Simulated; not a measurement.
# What PBE and PBE0 cost for MnBr2

MnBr2 has 3 atoms, and is taken here with a charge of −1 and with spin multiplicity 1. A run at the PBE0-D4/def2-TZVPD level (162 basis functions) finished in 13 s, on 4 threads of an Arm Neoverse V2, building on an earlier run.

Neighbour distances: Mn–Br 2.29 Å. Single points, run with an electronic-structure code. Settings: def2-TZVPD (162 functions); no search from other starts; started from an earlier run. Hardware for each run: 4 threads of an Arm Neoverse V2.
- PBE-D4: 5.5 s; energy −6298.39626 hartree, HOMO–LUMO gap 0.08 eV
- r²SCAN-D4: 24 s; energy −6299.34098 hartree, HOMO–LUMO gap 1.12 eV
- PBE0-D4: 13 s; energy −6298.57436 hartree, HOMO–LUMO gap 4.10 eV

No ratio to PBE-D4 is drawn for r²SCAN-D4 or PBE0-D4, because of a start from an earlier run. The highest filled level lies above zero in at least one run, where the extra charge is then held only by the finite basis.

The PBE0-D4 run was launched with `dft run in.yaml --threads 4 --pin off --events-out ev --progress --plain --max-ram 3916MiB`.

Each time is the wall time of a single run on a host shared with other jobs, which makes it rough. The program was a development build of December 2026, and later builds may differ in speed. Results belong to these settings; their convergence is not shown here.
